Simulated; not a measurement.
# GaGeNH5Cl at 2 levels of theory: results, times and hardware

GaGeNH5Cl (SMILES [Cl][GaH-]1[NH2+][GeH2]1) has 9 atoms, and is taken here as neutral and with spin multiplicity 1. A run at the r²SCAN-D4/def2-SVP level (121 basis functions) finished in 1.5 s, on 2 threads of an Intel Xeon 6975P-C (Granite Rapids). Every run below took under ten seconds.

Neighbour distances include: Ga–Ge 2.56 Å, Ga–Cl 2.06 Å, Ge–N 2.24 Å, Ga–N 1.93 Å. Single points, computed with an electronic-structure code. Each one ran with 2 threads of an Intel Xeon 6975P-C (Granite Rapids).
- r²SCAN-D4 (def2-SVP, 121 functions; no search from other starts): 1.5 s; energy −4519.10901 hartree, HOMO–LUMO gap 4.08 eV
- HF (STO-3G, 55 functions): 0.30 s; energy −4463.94492 hartree

No cost ratio is given, since the runs differ in settings.

The r²SCAN-D4/def2-SVP run was launched with `dft run input.yaml --threads 2 --pin off --max-ram 4350MiB --events-out events.jsonl --progress --plain --runs-dir runs`.

Each time is the wall time of a single run on a host shared with other jobs, which makes it rough. The program was a development build of December 2026, and later builds may differ in speed. Unless noted, its times include a search for a lower state from other starts. Results belong to these settings; their convergence is not shown here.
